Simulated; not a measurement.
# Ga4N4 at 3 levels of theory: results, times and hardware

Ga4N4 has 8 atoms, and is taken here with a charge of +1 and with spin multiplicity 2. A run at the PBE-QIDH/def2-SVP level (184 basis functions) needed 27 s, on 4 threads of an Arm Neoverse V1, building on an earlier run. Every run below took under a minute.

Neighbour distances: Ga–N 2.13 to 2.41 Å, N–N 1.29 to 1.34 Å. Single points, computed with an electronic-structure code. Settings: def2-SVP (184 functions); unrestricted; no search from other starts. Each run used 4 threads of an Arm Neoverse V1.

| Method | Energy (hartree) | Wall time | Notes |
| --- | --- | --- | --- |
| PBE-D4 | −7915.64186 | 8.0 s | started from an earlier run |
| PBE0-D4 | −7915.74689 | 17 s |  |
| PBE-QIDH | −7914.23783 | 27 s | 40 frozen orbitals; started from an earlier run |

No ratio to PBE-D4 is drawn for PBE0-D4 or PBE-QIDH, because of different settings or a start from an earlier run.

The PBE-QIDH run was launched with `dft run in.yaml --threads 4 --pin off --events-out ev --progress --plain --max-ram 4787MiB`.

Times are wall-clock times, each measured once on a shared host, where other jobs can slow it. The program was a development build of December 2026, and later builds may differ in speed. The results hold for the settings shown, and need not be converged.
